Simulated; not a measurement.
# C2HFGa: results and run times by method

C2HFGa (SMILES F[C]=[CH][Ga]) has 5 atoms, and is taken here as neutral and with spin multiplicity 2. A run at the CCSD(T)/def2-SVP level (79 basis functions) finished in 20 s, on 1 thread of an Arm Neoverse V2. Every run below took under a minute.

Neighbour distances: Ga–C 2.03 Å, C–F 1.33 Å, C–C 1.33 Å, C–H 1.10 Å. Single points, computed with an electronic-structure code. Settings: unrestricted. Each one ran with 1 thread of an Arm Neoverse V2.

| Method | Basis | Energy (hartree) | Correlation energy (hartree) | Dipole (D) | Wall time | Notes |
| --- | --- | --- | --- | --- | --- | --- |
| PBE0 | def2-TZVPD (177 functions) | −2101.02552 | – | 1.86 | 12 s | also forces |
| MP2 | def2-TZVPP (155 functions) | −2099.69442 | −0.71672 | – | 12 s | 12 frozen orbitals |
| CCSD(T) | def2-SVP (79 functions) | −2099.15816 | −0.64165 | – | 20 s | 12 frozen orbitals |

No ratio to PBE0/def2-TZVPD is drawn for MP2/def2-TZVPP or CCSD(T)/def2-SVP, since the runs differ in settings. ⟨S²⟩ of the unrestricted determinant reaches 0.97, against 0.75 for a pure spin state.

Another geometry was used too. Neighbour distances: Ga–C 2.20 Å, C–F 1.46 Å, C–C 1.30 Å, C–H 1.08 Å. Single point, computed with an electronic-structure code. Settings: def2-SVP (79 functions); unrestricted; no search from other starts. r²SCAN-D4 took 4.5 s on 1 thread of an Arm Neoverse V2. Result: energy −2100.90728 hartree.

The CCSD(T)/def2-SVP run was launched with `dft run input.yaml --threads 1 --pin off --max-ram 2610MiB --events-out events.jsonl --progress --plain --runs-dir runs`.

Times are wall-clock times, each measured once on a host shared with other jobs, which makes it rough. The times of the program are those of a development build of December 2026. Unless noted, its times include a search for a lower state from other starts. The results hold for the settings shown, and need not be converged.
